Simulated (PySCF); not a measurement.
# What CAM-B3LYP and PBE0 cost for C2HF3O

C2HF3O (SMILES FC(F)F.[C-]#[O+]) has 7 atoms, and is taken here as neutral and with spin multiplicity 1. An NMR calculation at the PBE0/pcSseg-2 level (230 basis functions) finished in 27 s in PySCF, on 1 thread of an Arm Neoverse V1.

Neighbour distances: C–F 1.33 Å, C–O 1.13 Å, C–H 1.10 Å. No bond of normal length joins CHF3 and CO, which come within 2.65 Å. TDDFT calculation with polarisability, run with PySCF 2.14.0 (with in-house routines). Settings: def2-SVPD (140 functions); density fitting. CAM-B3LYP (6 singlets and 2 triplets) took 21 s on 1 thread of an Arm Neoverse V1. Result: lowest singlet excitation 8.52 eV, HOMO–LUMO gap 12.55 eV.

The geometry is the same as above. NMR calculation with field gradients, run with PySCF 2.14.0 (with in-house routines). Settings: pcSseg-2 (230 functions); density fitting. PBE0 took 27 s on 1 thread of an Arm Neoverse V1. Result: mean C shielding 20.6 ppm, mean H shielding 24.94 ppm, HOMO–LUMO gap 9.75 eV.

Each time is the wall time of a single run on a host shared with other jobs, which makes it rough. The results hold for the settings shown, and need not be converged.
